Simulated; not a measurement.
CH3ClCu at 11 levels of theory: results, times and hardware

CH3ClCu has 6 atoms, and is taken here with a charge of +1 and with spin multiplicity 1. A run at the CCSD(T)/def2-TZVPPD level (206 basis functions) needed 47 s, on 4 threads of an Arm Neoverse V1.

Neighbour distances: Cu–Cl 2.20 Å, C–Cl 1.81 Å, C–H 1.09 Å. Single points, run with an electronic-structure code. Each run used 4 threads of an Arm Neoverse V1.

Method     Basis                        Energy (hartree)  Correlation energy (hartree)  HOMO–LUMO gap (eV)  Wall time  Notes
BLYP-D4    def2-TZVPPD (206 functions)  −2140.47902       –                             –                   2.0 s
PBE-D4     def2-TZVPPD (206 functions)  −2139.91287       –                             –                   1.9 s
B97M-V     def2-TZVPPD (206 functions)  −2139.93710       –                             –                   8.0 s
r²SCAN-D4  def2-TZVPPD (206 functions)  −2140.32723       –                             –                   3.7 s
HF         STO-3G (35 functions)        −2113.83902       –                             –                   0.70 s
HSE06-D4   def2-TZVPPD (206 functions)  −2139.94817       –                             –                   2.4 s
PBE0-D4    def2-TZVPPD (206 functions)  −2139.96109       –                             5.74                2.4 s
ωB97M-V    def2-TZVPPD (206 functions)  −2140.26650       –                             –                   7.5 s
B2PLYP     def2-TZVPPD (206 functions)  −2139.95796       –                             –                   4.9 s      15 frozen orbitals
MP2        def2-QZVPPD (341 functions)  −2138.81978       −0.90161                      –                   11 s       15 frozen orbitals
CCSD(T)    def2-TZVPPD (206 functions)  −2138.70868       −0.84552                      –                   47 s       15 frozen orbitals

With matching settings and hardware, ωB97M-V/def2-TZVPPD took about 4.1 times as long as PBE-D4/def2-TZVPPD, B2PLYP/def2-TZVPPD about 2.7 times and CCSD(T)/def2-TZVPPD about 25 times. No ratio to PBE-D4/def2-TZVPPD is drawn for MP2/def2-QZVPPD, since the runs differ in settings.

The CCSD(T)/def2-TZVPPD run was launched with:
    dft run in.yaml --threads 4 --pin off --events-out ev --progress --plain --max-ram 9574MiB

Each time is the wall time of a single run on a shared host, where other jobs can slow it. The program was a development build of December 2026, and later builds may differ in speed. Unless noted, its times include a search for a lower state from other starts. The results hold for the settings shown, and need not be converged.
